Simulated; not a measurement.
# Timings for CHFNaSi: HF and r²SCAN

CHFNaSi has 5 atoms, and is taken here as neutral and with spin multiplicity 2. A run at the r²SCAN-D4/def2-SVP level (66 basis functions) took 5.4 s, on 1 thread of an Arm Neoverse V1. Every run below took under ten seconds.

Neighbour distances include: Na–Si 2.85 Å, Si–F 2.09 Å, Si–C 1.73 Å, Na–F 1.93 Å. Single points, computed with an electronic-structure code. Settings: unrestricted. Hardware for each run: 1 thread of an Arm Neoverse V1.

| Method | Basis | Energy (hartree) | Wall time | Notes |
| --- | --- | --- | --- | --- |
| r²SCAN-D4 | def2-SVP (66 functions) | −589.83466 | 5.4 s | no search from other starts |
| HF | STO-3G (29 functions) | −581.27182 | 0.50 s |  |

No cost ratio is given, since the runs differ in settings. ⟨S²⟩ of the unrestricted determinant reaches 1.49, against 0.75 for a pure spin state.

The r²SCAN-D4/def2-SVP run was launched with `dft run input.yaml --threads 1 --pin off --max-ram 2610MiB --events-out events.jsonl --progress --plain --runs-dir runs`.

Times are wall-clock times, each measured once on a shared host, where other jobs can slow it. The program was a development build of December 2026, and later builds may differ in speed. Unless noted, its times include a search for a lower state from other starts. The results hold for the settings shown, and need not be converged.
